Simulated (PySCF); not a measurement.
# The cost of calculations on TbOF

TbOF has 3 atoms, and is taken here as neutral and with spin multiplicity 1. A run at the r²SCAN level (61 basis functions) finished in 2.1 s in PySCF, on 2 threads of an Arm Neoverse V1, building on an earlier run. Every run below took under ten seconds.

Neighbour distances: Tb–F 2.04 Å, Tb–O 1.83 Å. Single points with forces, run with PySCF 2.14.0. Settings: Tb lcecp-1-SVP with ECP54, O def2-SVP, F def2-SVP (61 functions); density fitting; 8 f electrons in the core, outside the multiplicity; started from an earlier run. Each one ran with 2 threads of an Arm Neoverse V1.
- BP86: 1.8 s; energy −211.57833 hartree, HOMO–LUMO gap 2.47 eV, dipole 6.97 D
- r²SCAN: 2.1 s; energy −211.44899 hartree, HOMO–LUMO gap 2.94 eV, dipole 7.39 D

No ratio is drawn from the two times, because of a start from an earlier run.

The r²SCAN run was launched with `OMP_NUM_THREADS=2 python run.py`.

Each time is the wall time of a single run on a host shared with other jobs, which makes it rough. Results belong to these settings; their convergence is not shown here.
